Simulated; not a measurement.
# Timings for C10H14Br2O4Zr: PBE, PBE0 and more

C10H14Br2O4Zr has 31 atoms, and is taken here with a charge of −1 and with spin multiplicity 2. A run at the PBE0-D4/def2-TZVP level (654 basis functions) took 16 s, on one NVIDIA H100 GPU and 2 threads of an AMD EPYC 7R13 (Zen 3).

Neighbour distances include: Zr–Br 2.56 Å, Zr–O 2.10 to 2.18 Å, C–O 1.28 to 1.29 Å, C–C 1.41 to 1.51 Å. Single points, computed with an electronic-structure code. Settings: def2-TZVP (654 functions); unrestricted; no search from other starts; density fitting; core potential. Hardware for each run: one NVIDIA H100 GPU and 2 threads of an AMD EPYC 7R13 (Zen 3).

| Method | Energy (hartree) | Wall time | Notes |
| --- | --- | --- | --- |
| PBE-D4 | −5884.89265 | 14 s | started from an earlier run |
| BHLYP-D4 | −5885.96344 | 14 s | started from an earlier run |
| PBE0-D4 | −5885.06438 | 16 s |  |

No ratio to PBE-D4 is drawn for BHLYP-D4 or PBE0-D4, because of different settings or a start from an earlier run. The highest filled level lies above zero in at least one run, where the extra charge is then held only by the finite basis.

The PBE0-D4 run was launched with `dft run in.yaml --threads 2 --pin off --events-out ev --progress --plain --max-ram 32768MiB --backend cuda --devices 0, --max-vram 18GiB`.

Times are wall-clock times, each measured once on a host shared with other jobs, which makes it rough. Other jobs may have used the GPU too. The times of the program are those of a development build of December 2026. Results belong to these settings; their convergence is not shown here.
